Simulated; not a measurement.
# Na2CuP: results and run times by method

The system is a crystal of composition Na2CuP. A relaxation of cell and atoms at the r²SCAN level (8 atoms, 6×6×6 k mesh) finished in 4.7 min, on 1 thread of an Intel Xeon Platinum 8488C (Sapphire Rapids). Every run below took under five minutes.

Starting cell: 8 atoms, space group Cmcm, edges of 5.529, 5.529 and 5.179 Å, angles of 90°, 90° and 77.5°, 19.32 Å³ per atom. Relaxations of cell and atoms, computed with an electronic-structure code. Settings: a 6×6×6 k mesh; no spin polarisation.

| Method | Basis | Relaxed volume (Å³/atom) | Gap (eV) | Wall time | Hardware |
| --- | --- | --- | --- | --- | --- |
| PBE | PAW, 420 eV | 19.94 | 0.64 | 90 s | 1 thread, Arm Neoverse V2 |
| r²SCAN | PAW, 500 eV | 19.38 | 0.82 | 4.7 min | 1 thread, Intel Xeon Platinum 8488C (Sapphire Rapids) |

No ratio is drawn from the two times, since the runs differ in hardware and settings.

The r²SCAN run was launched with `dft run input.yaml --threads 1 --pin off --max-ram 2560MiB --backend cpu --events-out ev --progress --plain --runs-dir out`.

Times are wall-clock times, each measured once on a shared host, where other jobs can slow it. The program was a development build of December 2026, and later builds may differ in speed. Gaps are read on the k mesh, which can miss the band edges. The results hold for the settings shown, and need not be converged.
